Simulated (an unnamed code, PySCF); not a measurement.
# Timings for C7H5N: r²SCAN, CCSD(T) and more

C7H5N (SMILES C#Cc1ccncc1) has 13 atoms, and is taken here as neutral and with spin multiplicity 1. A run at the CCSD(T)/def2-SVP level (137 basis functions) finished in 46 s in the unnamed code, on 2 threads of an Arm Neoverse V1.

Neighbour distances: C–N 1.34 Å, C–C 1.21 to 1.43 Å, C–H 1.07 to 1.10 Å. Single points, computed with the unnamed code. Each run used 2 threads of an Arm Neoverse V1.
- MP2 (def2-TZVPP, 318 functions; 8 frozen orbitals): 17 s; energy −323.75461 hartree, correlation energy −1.27304 hartree
- CCSD(T) (def2-SVP, 137 functions; 8 frozen orbitals): 46 s; energy −323.26239 hartree, correlation energy −1.13761 hartree

No ratio is drawn from the two times, since the runs differ in settings.

Another geometry was used too. Neighbour distances: C–N 1.32 Å, C–C 1.20 to 1.42 Å, C–H 1.05 to 1.08 Å. TDDFT calculation with polarisability, run with PySCF 2.14.0 (with in-house routines). Settings: def2-SVPD (200 functions); density fitting; PBE0 (4 singlets; Tamm–Dancoff). Result: lowest singlet excitation 4.50 eV, HOMO–LUMO gap 5.96 eV.

Neighbour distances: C–N 1.32 Å, C–C 1.20 to 1.42 Å, C–H 1.05 to 1.08 Å. Single point, run with the unnamed code. Settings: def2-SVP (137 functions); no search from other starts. r²SCAN-D4 took 2.7 s on 2 threads of an Arm Neoverse V1. Result: energy −323.99866 hartree, HOMO–LUMO gap 3.93 eV.

The CCSD(T)/def2-SVP run was launched with `dft run input.yaml --threads 2 --pin off --max-ram 5220MiB --events-out events.jsonl --progress --plain --runs-dir runs`.

Times are wall-clock times, each measured once on a shared host, where other jobs can slow it. The times of the unnamed code are those of a development build of December 2026. Unless noted, its times include a search for a lower state from other starts. The results hold for the settings shown, and need not be converged.
